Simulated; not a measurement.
# The cost of calculations on GaSiH3Cl

GaSiH3Cl has 6 atoms, and is taken here with a charge of −1 and with spin multiplicity 1. A run at the r²SCAN-D4/def2-SVPD level (113 basis functions) took 0.92 s, on 2 threads of an Intel Xeon 6975P-C (Granite Rapids).

Neighbour distances: Ga–Cl 2.24 Å, Ga–Si 2.39 Å, Si–H 1.53 Å. No bond of normal length joins GaSiH2Cl and H, which come within 1.96 Å. Single points, computed with an electronic-structure code. Each one ran with 2 threads of an Intel Xeon 6975P-C (Granite Rapids).
- r²SCAN-D4 (def2-SVPD, 113 functions; no search from other starts): 0.92 s; energy −2675.87942 hartree, HOMO–LUMO gap 2.49 eV
- HF (STO-3G, 39 functions): 0.42 s; energy −2642.65537 hartree

No cost ratio is given, since the runs differ in settings.

The r²SCAN-D4/def2-SVPD run was launched with `dft run input.yaml --threads 2 --pin off --max-ram 4350MiB --events-out events.jsonl --progress --plain --runs-dir runs`.

Each time is the wall time of a single run on a host shared with other jobs, which makes it rough. The program was a development build of December 2026, and later builds may differ in speed. Unless noted, its times include a search for a lower state from other starts. The results hold for the settings shown, and need not be converged.
